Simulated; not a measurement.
# Timings for C3H8N2Si: r²SCAN, CCSD(T) and more

C3H8N2Si (SMILES C[SiH](N)CC#N) has 14 atoms, and is taken here as neutral and with spin multiplicity 1. A run at the CCSD(T)/def2-SVP level (128 basis functions) needed 8.7 s, on 2 threads of an Intel Xeon 6975P-C (Granite Rapids).

Neighbour distances include: Si–N 1.73 Å, Si–C 1.87 to 1.91 Å, C–N 1.17 Å, C–C 1.45 Å. Single points, run with an electronic-structure code. Each one ran with 2 threads of an Intel Xeon 6975P-C (Granite Rapids).

| Method | Basis | Energy (hartree) | Correlation energy (hartree) | Wall time | Notes |
| --- | --- | --- | --- | --- | --- |
| MP2 | def2-TZVPP (309 functions) | −517.26761 | −1.02575 | 6.9 s | 10 frozen orbitals |
| CCSD(T) | def2-SVP (128 functions) | −516.78951 | −0.91799 | 8.7 s | 10 frozen orbitals |

No ratio is drawn from the two times, since the runs differ in settings.

Another geometry was used too. Neighbour distances include: Si–N 1.72 Å, Si–C 1.90 to 1.92 Å, C–N 1.15 Å, C–C 1.42 Å. Single point, run with an electronic-structure code. Settings: def2-SVP (128 functions); no search from other starts. r²SCAN-D4 took 1.3 s on 2 threads of an Intel Xeon 6975P-C (Granite Rapids). Result: energy −517.73510 hartree, HOMO–LUMO gap 6.47 eV.

The CCSD(T)/def2-SVP run was launched with `dft run input.yaml --threads 2 --pin off --max-ram 5220MiB --events-out events.jsonl --progress --plain --runs-dir runs`.

Times are wall-clock times, each measured once on a shared host, where other jobs can slow it. The times of the program are those of a development build of December 2026. Unless noted, its times include a search for a lower state from other starts. Results belong to these settings; their convergence is not shown here.
